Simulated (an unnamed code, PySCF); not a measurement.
# C5H11B at 3 levels of theory: results, times and hardware

C5H11B (SMILES BC=C(C)CC) has 17 atoms, and is taken here as neutral and with spin multiplicity 1.

Neighbour distances: C–C 1.35 to 1.53 Å, B–C 1.53 Å, C–H 1.08 to 1.09 Å, B–H 1.17 Å. Single points, computed with the unnamed code. Hardware for each run: 4 threads of an Arm Neoverse V2.
- r²SCAN-D4 (def2-SVP, 139 functions; no search from other starts): 1.4 s; energy −221.65815 hartree
- HF (STO-3G, 41 functions): 0.12 s; energy −217.77418 hartree

No ratio is drawn from the two times, since the runs differ in settings.

Neighbour distances: C–C 1.35 to 1.53 Å, B–C 1.53 Å, C–H 1.08 to 1.09 Å, B–H 1.17 Å. TDDFT calculation with polarisability and fields on a grid, run with PySCF 2.14.0 (with in-house routines). Settings: def2-SVPD (208 functions); density fitting; PBE0 (6 singlets and 2 triplets). Result: lowest singlet excitation 5.17 eV, HOMO–LUMO gap 5.82 eV.

The r²SCAN-D4/def2-SVP run was launched with `dft run input.yaml --threads 4 --pin off --max-ram 7830MiB --events-out events.jsonl --progress --plain --runs-dir runs`.

Each time is the wall time of a single run on a shared host, where other jobs can slow it. The unnamed code was a development build of December 2026, and later builds may differ in speed. Unless noted, its times include a search for a lower state from other starts. The results hold for the settings shown, and need not be converged.
